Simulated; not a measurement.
Timings for C12H8S5: PBE, PBE0 and more

C12H8S5 has 25 atoms, and is taken here with a charge of +1 and with spin multiplicity 2. A run at the PBE0-D4/def2-TZVP level (605 basis functions) finished in 7.5 s, on one NVIDIA H100 GPU and 2 threads of an AMD EPYC 7R13 (Zen 3). Every run below took under a minute.

Neighbour distances: C–S 1.74 to 1.76 Å, C–C 1.39 to 1.44 Å, S–H 1.36 Å, C–H 1.10 Å. Single points, computed with an electronic-structure code. Settings: def2-TZVP (605 functions); unrestricted; no search from other starts; density fitting. Each run used one NVIDIA H100 GPU and 2 threads of an AMD EPYC 7R13 (Zen 3).

Method   Energy (hartree)  Wall time  Notes
PBE-D4   −2451.65601       7.5 s      started from an earlier run
PBE0-D4  −2451.81990       7.5 s
ωB97X-V  −2452.57147       13 s       started from an earlier run

No ratio to PBE-D4 is drawn for PBE0-D4 or ωB97X-V, because of different settings or a start from an earlier run.

The PBE0-D4 run was launched with:
    dft run in.yaml --threads 2 --pin off --events-out ev --progress --plain --max-ram 32768MiB --backend cuda --devices 0, --max-vram 18GiB

Times are wall-clock times, each measured once on a shared host, where other jobs can slow it. Other jobs may have used the GPU too. The program was a development build of December 2026, and later builds may differ in speed. The results hold for the settings shown, and need not be converged.
